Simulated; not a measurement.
# How long does CCSD(T) take for C3H7GaO?

C3H7GaO (SMILES CC(O)=[CH][GaH2]) has 12 atoms, and is taken here as neutral and with spin multiplicity 1. A run at the CCSD(T)/def2-TZVPP level (270 basis functions) took 2.7 min, on 4 threads of an Intel Xeon Platinum 8488C (Sapphire Rapids). Every run below took under five minutes.

Neighbour distances include: Ga–C 1.92 Å, C–O 1.35 Å, C–C 1.35 to 1.49 Å, Ga–H 1.56 to 1.59 Å. Single points, computed with an electronic-structure code. Hardware for each run: 4 threads of an Intel Xeon Platinum 8488C (Sapphire Rapids).

| Method | Basis | Energy (hartree) | Correlation energy (hartree) | HOMO–LUMO gap (eV) | Dipole (D) | Wall time | Notes |
| --- | --- | --- | --- | --- | --- | --- | --- |
| PBE-D4 | def2-TZVPP (270 functions) | −2118.13227 | – | 3.38 | 0.97 | 2.0 s | also forces |
| r²SCAN-D4 | def2-TZVPP (270 functions) | −2118.54122 | – | 3.81 | 0.98 | 4.0 s | also forces |
| PBE0-D4 | def2-TZVPP (270 functions) | −2118.18624 | – | 5.26 | – | 3.1 s |  |
| ωB97M-V | def2-TZVPP (270 functions) | −2118.46651 | – | 9.14 | 0.78 | 8.5 s | also forces |
| ωB97X-V | def2-TZVPP (270 functions) | −2118.42133 | – | 9.41 | – | 6.0 s |  |
| B2PLYP | def2-TZVPP (270 functions) | −2118.13227 | – | – | – | 4.8 s | 13 frozen orbitals |
| MP2 | def2-QZVPP (527 functions) | −2117.15665 | −1.26895 | – | – | 23 s | 13 frozen orbitals |
| CCSD(T) | def2-TZVPP (270 functions) | −2116.88012 | −1.04168 | – | – | 2.7 min | 13 frozen orbitals |

With matching settings and hardware, r²SCAN-D4/def2-TZVPP took about 2.0 times as long as PBE-D4/def2-TZVPP, and ωB97M-V/def2-TZVPP about 4.3 times. No ratio to PBE-D4/def2-TZVPP is drawn for the other higher levels, since the runs differ in settings.

The CCSD(T)/def2-TZVPP run was launched with `dft run in.yaml --threads 4 --pin off --events-out ev --progress --plain --max-ram 10444MiB`.

Times are wall-clock times, each measured once on a shared host, where other jobs can slow it. The times of the program are those of a development build of December 2026. Unless noted, its times include a search for a lower state from other starts. The results hold for the settings shown, and need not be converged.
